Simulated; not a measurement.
# How long does CCSD(T) take for CH4AsN?

CH4AsN (SMILES C#N.[AsH3]) has 7 atoms, and is taken here as neutral and with spin multiplicity 1. A run at the CCSD(T)/def2-TZVPPD level (196 basis functions) needed 17 s, on 4 threads of an Intel Xeon 6975P-C (Granite Rapids). Every run below took under a minute.

Neighbour distances: C–N 1.15 Å, As–H 1.52 Å, C–H 1.07 Å. No bond of normal length joins CHN and AsH3, which come within 2.77 Å. Single points, run with an electronic-structure code. Each one ran with 4 threads of an Intel Xeon 6975P-C (Granite Rapids).

| Method | Basis | Energy (hartree) | Correlation energy (hartree) | HOMO–LUMO gap (eV) | Wall time | Notes |
| --- | --- | --- | --- | --- | --- | --- |
| BLYP-D4 | def2-TZVPPD (196 functions) | −2331.15323 | – | – | 0.95 s |  |
| PBE-D4 | def2-TZVPPD (196 functions) | −2330.66874 | – | – | 0.65 s |  |
| B97M-V | def2-TZVPPD (196 functions) | −2330.70300 | – | – | 2.6 s |  |
| r²SCAN-D4 | def2-TZVPPD (196 functions) | −2331.05644 | – | – | 1.1 s |  |
| HF | STO-3G (32 functions) | −2302.68318 | – | – | 0.10 s |  |
| HSE06-D4 | def2-TZVPPD (196 functions) | −2330.73108 | – | – | 1.2 s |  |
| PBE0-D4 | def2-TZVPPD (196 functions) | −2330.73493 | – | 7.53 | 1.0 s |  |
| ωB97M-V | def2-TZVPPD (196 functions) | −2330.95581 | – | – | 2.6 s |  |
| B2PLYP | def2-TZVPPD (196 functions) | −2330.67953 | – | – | 2.0 s | 11 frozen orbitals |
| MP2 | def2-QZVPPD (353 functions) | −2329.83083 | −0.93794 | – | 6.0 s | 11 frozen orbitals |
| CCSD(T) | def2-TZVPPD (196 functions) | −2329.52851 | −0.68447 | – | 17 s | 11 frozen orbitals |

With matching settings and hardware, ωB97M-V/def2-TZVPPD took about as long as B97M-V/def2-TZVPPD, B2PLYP/def2-TZVPPD about 0.77 times as long and CCSD(T)/def2-TZVPPD about 6.5 times as long. A ratio under one can come from fewer iterations or a quieter host. No ratio to B97M-V/def2-TZVPPD is drawn for MP2/def2-QZVPPD, since the runs differ in settings.

The CCSD(T)/def2-TZVPPD run was launched with `dft run in.yaml --threads 4 --pin off --events-out ev --progress --plain --max-ram 9574MiB`.

Each time is the wall time of a single run on a shared host, where other jobs can slow it. The times of the program are those of a development build of December 2026. Unless noted, its times include a search for a lower state from other starts. The results hold for the settings shown, and need not be converged.
